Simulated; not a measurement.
# What PBE0 and RPA@HF cost for C2H6ClY

C2H6ClY has 10 atoms, and is taken here with a charge of +1 and with spin multiplicity 2. A run at the RPA@HF/def2-mTZVP level (111 basis functions) needed 4.2 s, on 4 threads of an Arm Neoverse V2.

Neighbour distances: Y–Cl 2.47 Å, Y–C 2.32 Å, C–H 1.11 Å. Single point, computed with an electronic-structure code. Settings: def2-TZVPD (214 functions); unrestricted; core potential. PBE0 took 16 s on 2 threads of an Arm Neoverse V2. Result: energy −577.87567 hartree.

Another geometry was used too. Neighbour distances: Y–Cl 2.37 Å, Y–C 2.23 Å, C–H 1.05 to 1.06 Å. The geometry need not be a minimum. Single point, computed with an electronic-structure code. Settings: def2-mTZVP (111 functions); restricted open-shell; core potential. RPA@HF (7 frozen orbitals) took 4.2 s on 4 threads of an Arm Neoverse V2. Result: energy −577.08290 hartree, correlation energy −0.68476 hartree.

The RPA@HF/def2-mTZVP run was launched with `dft run in.yaml --threads 4 --pin off --events-out ev --progress --plain --max-ram 10444MiB`.

Each time is the wall time of a single run on a host shared with other jobs, which makes it rough. The program was a development build of December 2026, and later builds may differ in speed. Unless noted, its times include a search for a lower state from other starts. The results hold for the settings shown, and need not be converged.
